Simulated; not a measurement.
# The cost of calculations on Sr8

Sr8 has 8 atoms, and is taken here with a charge of −1 and with spin multiplicity 2. A run at the RPA@PBE/def2-TZVPD level (264 basis functions) took 53 s, on 4 threads of an Arm Neoverse V1, building on an earlier run. Every run below took under five minutes.

Neighbour distances: Sr–Sr 4.16 to 4.32 Å. Single points, run with an electronic-structure code. Settings: def2-TZVPD (264 functions); unrestricted; no search from other starts; core potential; started from an earlier run. Hardware for each run: 4 threads of an Arm Neoverse V1.

| Method | Energy (hartree) | Correlation energy (hartree) | Wall time | Notes |
| --- | --- | --- | --- | --- |
| BLYP | −245.38541 | – | 32 s |  |
| PBE | −245.71124 | – | 37 s | also forces |
| B97M-V | −245.86322 | – | 2.1 min |  |
| r²SCAN | −245.77122 | – | 3.3 min |  |
| PBE0 | −245.64411 | – | 2.6 min |  |
| MP2 | −244.17840 | −1.33830 | 1.9 min | no frozen orbitals |
| RPA@PBE | −244.98032 | −2.24478 | 53 s | no frozen orbitals |

No ratio to PBE is drawn for the higher levels, since the runs differ in settings. The highest filled level lies above zero in at least one run, where the extra charge is then held only by the finite basis. ⟨S²⟩ of the unrestricted determinant reaches 5.21, against 0.75 for a pure spin state.

The RPA@PBE run was launched with `dft run in.yaml --threads 4 --pin off --events-out ev --progress --plain --max-ram 4787MiB`.

Each time is the wall time of a single run on a shared host, where other jobs can slow it. The times of the program are those of a development build of December 2026. Results belong to these settings; their convergence is not shown here.
